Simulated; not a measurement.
# SnGeNH: results and run times by method

SnGeNH (SMILES [NH]1[Ge]#[Sn]1) has 4 atoms, and is taken here as neutral and with spin multiplicity 1. A run at the CCSD(T)/def2-TZVPP level (143 basis functions) needed 74 s, on 1 thread of an Arm Neoverse V1.

Neighbour distances: Sn–Ge 2.76 Å, Sn–N 2.10 Å, Ge–N 1.84 Å, N–H 1.02 Å. Single points, run with an electronic-structure code. Settings: core potential. Hardware for each run: 1 thread of an Arm Neoverse V1.

| Method | Basis | Energy (hartree) | Correlation energy (hartree) | HOMO–LUMO gap (eV) | Dipole (D) | Wall time | Notes |
| --- | --- | --- | --- | --- | --- | --- | --- |
| PBE0 | def2-TZVPD (156 functions) | −2346.36814 | – | 2.63 | 0.79 | 8.1 s | also forces |
| CCSD(T) | def2-TZVPP (143 functions) | −2344.53895 | −0.77213 | – | – | 74 s | 14 frozen orbitals |

No cost ratio is given, since the runs differ in settings.

Another geometry was used too. Neighbour distances: Sn–Ge 2.62 Å, Sn–N 2.06 Å, Ge–N 1.80 Å, N–H 1.01 Å. Single point, run with an electronic-structure code. Settings: def2-SVP (77 functions); no search from other starts; core potential. r²SCAN-D4 took 2.2 s on 1 thread of an Arm Neoverse V1. Result: energy −2346.39512 hartree.

The CCSD(T)/def2-TZVPP run was launched with `dft run input.yaml --threads 1 --pin off --max-ram 2610MiB --events-out events.jsonl --progress --plain --runs-dir runs`.

Times are wall-clock times, each measured once on a host shared with other jobs, which makes it rough. The times of the program are those of a development build of December 2026. Unless noted, its times include a search for a lower state from other starts. The results hold for the settings shown, and need not be converged.
